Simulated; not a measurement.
# What PBE and r²SCAN cost for Na2FeO3

The system is a crystal of composition Na2FeO3. A run at the r²SCAN level (6 atoms, 12×12×4 k mesh) needed 2.5 min, on 1 thread of an Arm Neoverse N1.

Cell: 6 atoms, space group P-3m1, edges of 3.070, 3.070 and 8.580 Å, angles of 90°, 90° and 120°, 11.67 Å³ per atom. Single points with forces, stress and populations, run with an electronic-structure code. Settings: a 12×12×4 k mesh; spin-polarised. Hardware for each run: 1 thread of an Arm Neoverse N1.

| Method | Basis | Gap (eV) | Pressure (GPa) | Net moment (μB) | Wall time | Notes |
| --- | --- | --- | --- | --- | --- | --- |
| PBE | PAW, 420 eV | none | 0.0 | 3.96 | 7.1 min | also bands on a path, DOS, Bader charges and fields on a grid |
| r²SCAN | PAW, 500 eV | none | −3.9 | 4.00 | 2.5 min |  |

No ratio is drawn from the two times, since the runs differ in settings.

The r²SCAN run was launched with `dft run input.yaml --threads 1 --pin off --max-ram 2560MiB --backend cpu --events-out ev --progress --plain --runs-dir out`.

Each time is the wall time of a single run on a host shared with other jobs, which makes it rough. The times of the program are those of a development build of December 2026. With spin, its times can include a search for a lower state. Some runs may not have reached the lowest state. The results hold for the settings shown, and need not be converged.
